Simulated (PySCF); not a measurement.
How long does PBE0 take for C4H12Ge2?

C4H12Ge2 (SMILES C=CC[CH]([GeH3])[GeH3]) has 18 atoms, and is taken here as neutral and with spin multiplicity 1. An NMR calculation at the PBE0/pcSseg-1 level (210 basis functions) finished in 36 s in PySCF, on 1 thread of an Arm Neoverse V2. Every run below took under a minute.

Neighbour distances: Ge–C 1.97 Å, C–C 1.33 to 1.54 Å, Ge–H 1.54 Å, C–H 1.09 to 1.11 Å. NMR calculations, run with PySCF 2.14.0 (with in-house routines). Settings: pcSseg-1 (210 functions); density fitting. Hardware for each run: 1 thread of an Arm Neoverse V2.

Method     Mean C shielding (ppm)  Mean H shielding (ppm)  HOMO–LUMO gap (eV)  Wall time  Notes
CAM-B3LYP  101.6                   27.63                   10.06               52 s
PBE0       104.7                   27.45                   7.62                36 s       continuum solvent, dimethylsulfoxide

No cost ratio is given, since the runs differ in settings.

Times are wall-clock times, each measured once on a shared host, where other jobs can slow it. Results belong to these settings; their convergence is not shown here.
